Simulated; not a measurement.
# EuIrSn2 at 3 levels of theory: results, times and hardware

The system is a crystal of composition EuIrSn2. A relaxation of cell and atoms at the r²SCAN level (8 atoms, 8×8×4 k mesh) took 5.0 min, on 8 threads of an Arm Neoverse V1. Every run below took under ten minutes.

Starting cell: 8 atoms, space group Cmcm, edges of 6.060, 6.060 and 7.587 Å, angles of 90°, 90° and 137.4°, 23.55 Å³ per atom. Relaxations of cell and atoms, run with an electronic-structure code. Further output: populations and fields on a grid. Settings: an 8×8×4 k mesh; spin-polarised.

| Method | Basis | Relaxed volume (Å³/atom) | Gap (eV) | Net moment (μB) | Wall time | Hardware |
| --- | --- | --- | --- | --- | --- | --- |
| PBE | PAW, 420 eV | 23.50 | none | 13.70 | 2.2 min | 8 threads, Intel Xeon Platinum 8259CL (Cascade Lake) |
| PBEsol | PAW, 420 eV | 22.29 | none | 13.56 | 3.1 min | 8 threads, Arm Neoverse V1 |
| r²SCAN | PAW, 500 eV | 23.17 | none | 13.79 | 5.0 min | 8 threads, Arm Neoverse V1 |

No ratio to PBE is drawn for r²SCAN, since the runs differ in hardware and settings.

The r²SCAN run was launched with `dft run input.yaml --threads 8 --pin off --max-ram 14336MiB --backend cpu --events-out ev --progress --plain --runs-dir out`.

Times are wall-clock times, each measured once on a shared host, where other jobs can slow it. The times of the program are those of a development build of December 2026. Some runs may not have reached the lowest state. Results belong to these settings; their convergence is not shown here.
